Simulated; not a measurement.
# The cost of calculations on BAsH

BAsH has 3 atoms, and is taken here with a charge of +1 and with spin multiplicity 5, which need not be its ground state. A run at the CCSD(T)/def2-QZVPP level (176 basis functions) took 50 s, on 1 thread of an Arm Neoverse V1.

Neighbour distances: B–As 2.04 Å, B–H 1.20 Å. Single points, computed with an electronic-structure code. Settings: def2-QZVPP (176 functions). Each one ran with 1 thread of an Arm Neoverse V1.

| Method | Energy (hartree) | Correlation energy (hartree) | Wall time | Notes |
| --- | --- | --- | --- | --- |
| BLYP | −2260.89143 | – | 11 s | unrestricted |
| PBE | −2260.47126 | – | 4.3 s | unrestricted |
| B97M-V | −2260.43990 | – | 20 s | unrestricted |
| r²SCAN | −2260.82424 | – | 22 s | unrestricted |
| HF | −2259.08295 | – | 6.5 s | unrestricted |
| B3LYP | −2260.89104 | – | 8.0 s | unrestricted |
| PBE0 | −2260.54028 | – | 7.5 s | unrestricted |
| ωB97M-V | −2260.70295 | – | 24 s | unrestricted |
| B2PLYP | −2260.40884 | – | 14 s | 15 frozen orbitals; unrestricted |
| CCSD(T) | −2259.24877 | −0.16906 | 50 s | 15 frozen orbitals; restricted open-shell |

No ratio to PBE is drawn for the higher levels, because of different settings or searches for a lower state.

The CCSD(T) run was launched with `dft run in.yaml --threads 1 --pin off --events-out ev --progress --plain --max-ram 2393MiB`.

Times are wall-clock times, each measured once on a host shared with other jobs, which makes it rough. The times of the program are those of a development build of December 2026. Unless noted, its times include a search for a lower state from other starts. The results hold for the settings shown, and need not be converged.
